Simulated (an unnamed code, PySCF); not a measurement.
GaN2H4F at 6 levels of theory: results, times and hardware

GaN2H4F has 8 atoms, and is taken here with a charge of +1 and with spin multiplicity 2. A run at the MP2/def2-TZVPP level (197 basis functions) took 1.9 min in PySCF, on 1 thread of an Arm Neoverse V1.

Neighbour distances: Ga–F 1.76 Å, Ga–N 1.81 Å, N–H 1.01 Å. Single points, run with PySCF 2.14.0. Settings: def2-TZVPP (197 functions); unrestricted. Hardware for each run: 1 thread of an Arm Neoverse V1.

Method    Energy (hartree)  Correlation energy (hartree)  Wall time  Notes
PBE-D4    −2135.93976       –                             2.6 min
B3LYP-D4  −2136.50572       –                             2.8 min
PBE0-D4   −2135.97142       –                             2.8 min
MP2       −2134.63733       −0.86941                      1.9 min    12 frozen orbitals

No ratio to PBE-D4 is drawn for B3LYP-D4, PBE0-D4 or MP2, since the runs differ in settings. ⟨S²⟩ of the unrestricted determinant reaches 0.93, against 0.75 for a pure spin state.

Neighbour distances: Ga–F 1.76 Å, Ga–N 1.81 Å, N–H 1.01 Å. Single points, run with the unnamed code. Settings: unrestricted. Hardware for each run: 4 threads of an Intel Xeon Platinum 8259CL (Cascade Lake).

Method  Basis                    Energy (hartree)  Notes
B97M-V  6-31G (62 functions)     −2135.54755
B3LYP5  cc-pVTZ (189 functions)  −2136.30344       density fitting; also forces

The MP2/def2-TZVPP run was launched with:
    OMP_NUM_THREADS=1 python calc.py

Each time is the wall time of a single run on a shared host, where other jobs can slow it. The results hold for the settings shown, and need not be converged.
